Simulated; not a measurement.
CH7Al2N: results and run times by method

CH7Al2N has 11 atoms, and is taken here with a charge of +1 and with spin multiplicity 2. A run at the PBE0/def2-TZVPD level (223 basis functions) needed 53 s, on 2 threads of an Arm Neoverse V2. Every run below took under five minutes.

Neighbour distances include: Al–N 1.78 to 1.79 Å, Al–C 1.95 Å, Al–H 1.58 to 1.59 Å, N–H 1.01 Å. Single point, computed with an electronic-structure code. Settings: def2-TZVP (178 functions); unrestricted. ωB97M-V took 90 s on 2 threads of an Arm Neoverse V1. Result: energy −581.58044 hartree.

Another geometry was used too. Neighbour distances include: Al–N 1.79 to 1.80 Å, Al–C 1.95 Å, Al–H 1.59 Å, N–H 1.02 Å. Single point, computed with an electronic-structure code. Settings: def2-TZVPD (223 functions); unrestricted. PBE0 took 53 s on 2 threads of an Arm Neoverse V2. Result: energy −581.32951 hartree.

The PBE0/def2-TZVPD run was launched with:
    dft run input.yaml --threads 2 --pin off --max-ram 4350MiB --events-out events.jsonl --progress --plain --runs-dir runs

Each time is the wall time of a single run on a shared host, where other jobs can slow it. The program was a development build of December 2026, and later builds may differ in speed. Unless noted, its times include a search for a lower state from other starts. The results hold for the settings shown, and need not be converged.
